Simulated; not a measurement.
# LiTaF6: results and run times by method

The system is a periodic cell of composition LiTaF6. A relaxation of cell and atoms at the r²SCAN+rVV10 level (8 atoms, 6×6×6 k mesh) took 91 s, on 4 threads of an Arm Neoverse V2.

Starting cell: 8 atoms, edges of 5.563, 5.563 and 5.566 Å, angles of 60°, 90° and 60°, 15.23 Å³ per atom. Relaxation of cell and atoms, run with an electronic-structure code. Settings: plane waves to 500 eV with PAW; a 6×6×6 k mesh; no spin polarisation. r²SCAN+rVV10 took 91 s on 4 threads of an Arm Neoverse V2. Result: relaxed volume 14.68 Å³/atom, gap 6.94 eV.

Starting cell: 8 atoms, space group P1, edges of 5.648, 5.545 and 5.524 Å, angles of 60.1°, 89.9° and 59.9°, 15.31 Å³ per atom. Relaxation of cell and atoms, computed with an electronic-structure code. Settings: plane waves to 420 eV with PAW; a 4×4×4 k mesh; no spin polarisation. PBEsol took 25 s on 4 threads of an Arm Neoverse V2. Result: relaxed volume 15.24 Å³/atom, gap 6.35 eV.

The r²SCAN+rVV10 run was launched with `dft run input.yaml --threads 4 --pin off --max-ram 4608MiB --backend cpu --events-out ev --progress --plain --runs-dir out`.

Each time is the wall time of a single run on a host shared with other jobs, which makes it rough. The program was a development build of December 2026, and later builds may differ in speed. Gaps are read on the k mesh, which can miss the band edges. Results belong to these settings; their convergence is not shown here.
